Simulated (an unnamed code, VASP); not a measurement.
Co9Al9 at 2 levels of theory: results, times and hardware

The system is a slab of composition Co9Al9. A relaxation of the atoms at the r²SCAN+rVV10 level (18 atoms, 12×8×1 k mesh) took 5.5 min in the unnamed code, on 4 threads of an Intel Xeon Platinum 8375C (Ice Lake).

Starting cell: 18 atoms, edges of 2.816, 3.983 and 29.932 Å, angles of 90°. Relaxation of the atoms, computed with the unnamed code. Settings: plane waves to 500 eV with PAW (an earlier set); a 12×8×1 k mesh; no spin polarisation. r²SCAN+rVV10 took 5.5 min on 4 threads of an Intel Xeon Platinum 8375C (Ice Lake). Result: no gap.

Another structure of this composition, at the start: 18 atoms, edges of 3.951, 4.839 and 23.124 Å, angles of 90°. Relaxation of the atoms, run with VASP 6.6.1. Settings: plane waves to 520 eV with PAW (Al, Co); a 7×5×1 k mesh; no spin polarisation; LDA. Result: no gap.

The r²SCAN+rVV10 run was launched with:
    dft run input.yaml --threads 4 --pin off --max-ram 10240MiB --backend cpu --events-out ev --progress --plain --runs-dir out

Each time is the wall time of a single run on a host shared with other jobs, which makes it rough. The times of the unnamed code are those of a development build of December 2026. Results belong to these settings; their convergence is not shown here.
